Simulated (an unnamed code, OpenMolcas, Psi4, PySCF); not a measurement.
SiH2F2: results and run times by method

SiH2F2 has 5 atoms, and is taken here with a charge of −1 and with spin multiplicity 2.

Neighbour distances: Si–F 1.59 Å, Si–H 1.47 Å. Single points, computed with the unnamed code. Settings: unrestricted.

Method    Basis                       Energy (hartree)  Correlation energy (hartree)  Wall time  Hardware                                       Notes
BLYP      aug-cc-pVDZ (91 functions)  −490.45548        –                             54 s       1 thread, Intel Xeon 6975P-C (Granite Rapids)
PBE       aug-cc-pVDZ (91 functions)  −490.13636        –                             39 s       1 thread, Intel Xeon 6975P-C (Granite Rapids)
r²SCAN    aug-cc-pVDZ (91 functions)  −490.36945        –                             67 s       1 thread, Intel Xeon 6975P-C (Granite Rapids)
HF        aug-cc-pVDZ (91 functions)  −489.07394        –                             9.0 s      1 thread, Intel Xeon 6975P-C (Granite Rapids)
B3LYP     aug-cc-pVDZ (91 functions)  −490.50367        –                             85 s       1 thread, Intel Xeon 6975P-C (Granite Rapids)
HSE06     aug-cc-pVDZ (91 functions)  −490.15289        –                             72 s       1 thread, Intel Xeon 6975P-C (Granite Rapids)
ωB97M-V   aug-cc-pVDZ (91 functions)  −490.40107        –                             78 s       1 thread, Intel Xeon 6975P-C (Granite Rapids)
PBE-QIDH  aug-cc-pVDZ (91 functions)  −490.02131        –                             21 s       1 thread, Intel Xeon 6975P-C (Granite Rapids)  7 frozen orbitals
MP2       aug-cc-pVDZ (91 functions)  −489.59052        −0.51658                      14 s       1 thread, Intel Xeon 6975P-C (Granite Rapids)  7 frozen orbitals
RPA@PBE   aug-cc-pVDZ (91 functions)  −489.84670        −0.81039                      58 s       1 thread, Intel Xeon 6975P-C (Granite Rapids)  7 frozen orbitals
CCSD(T)   STO-3G (21 functions)       −482.47898        −0.07547                      0.52 s     1 thread, Arm Neoverse V2                      7 frozen orbitals
CCSDT     STO-3G (21 functions)       −482.47974        −0.07623                      1.6 s      1 thread, Arm Neoverse V2                      7 frozen orbitals
CCSDT(Q)  STO-3G (21 functions)       −482.47989        −0.07638                      4.8 s      1 thread, Arm Neoverse V2                      7 frozen orbitals
full CI   STO-3G (21 functions)       −482.47984        –                             1.4 s      1 thread, Arm Neoverse V2                      7 frozen orbitals

No ratio to PBE/aug-cc-pVDZ is drawn for the higher levels, because of different hardware or settings or searches for a lower state. The highest filled level lies above zero in at least one run, where the extra charge is then held only by the finite basis. CCSDT(Q)/STO-3G lies 0.91 millihartree below CCSD(T)/STO-3G.

The geometry is the same as above. Single points, computed with Psi4 1.11. Settings: aug-cc-pVDZ (91 functions); unrestricted.

Method   Energy (hartree)  Correlation energy (hartree)  Notes
PBE      −490.13636        –                             also forces
r²SCAN   −490.36943        –                             also forces
HF       −489.06491        –                             also forces
ωB97M-V  −490.39662        –
B2PLYP   −490.21737        –                             7 frozen orbitals; density fitting for correlation
MP2      −489.58497        −0.52006                      7 frozen orbitals
MP3      −489.59399        −0.52908                      7 frozen orbitals
CCSD     −489.60447        −0.53956                      7 frozen orbitals

The highest filled level lies above zero in at least one run, where the extra charge is then held only by the finite basis. MP2 gives 96 % of the correlation energy of CCSD.

The geometry is the same as above. Single points, run with PySCF 2.14.0. Settings: aug-cc-pVDZ (91 functions); unrestricted.

Method   Energy (hartree)  Correlation energy (hartree)  Notes
revPBE   −490.34795        –
r²SCAN   −490.36545        –
B3LYP    −490.49973        –
B2PLYP   −490.21538        –                             7 frozen orbitals
CCSD(T)  −489.62222        −0.54828                      7 frozen orbitals

The highest filled level lies above zero in at least one run, where the extra charge is then held only by the finite basis.

The geometry is the same as above. Single points, run with OpenMolcas 26.06. Settings: aug-cc-pVDZ (91 functions); unrestricted. Hardware for each run: 1 thread of an Arm Neoverse V2.

Method  Energy (hartree)
PBE     −490.13636
r²SCAN  −490.36946
HF      −489.07394
PBE0    −490.16647

The highest filled level lies above zero in at least one run, where the extra charge is then held only by the finite basis.

The CCSD(T)/aug-cc-pVDZ run was launched with:
    OMP_NUM_THREADS=1 python calc.py

Each time is the wall time of a single run on a shared host, where other jobs can slow it. The times of the unnamed code are those of a development build of December 2026. Unless noted, its times include a search for a lower state from other starts. The results hold for the settings shown, and need not be converged.
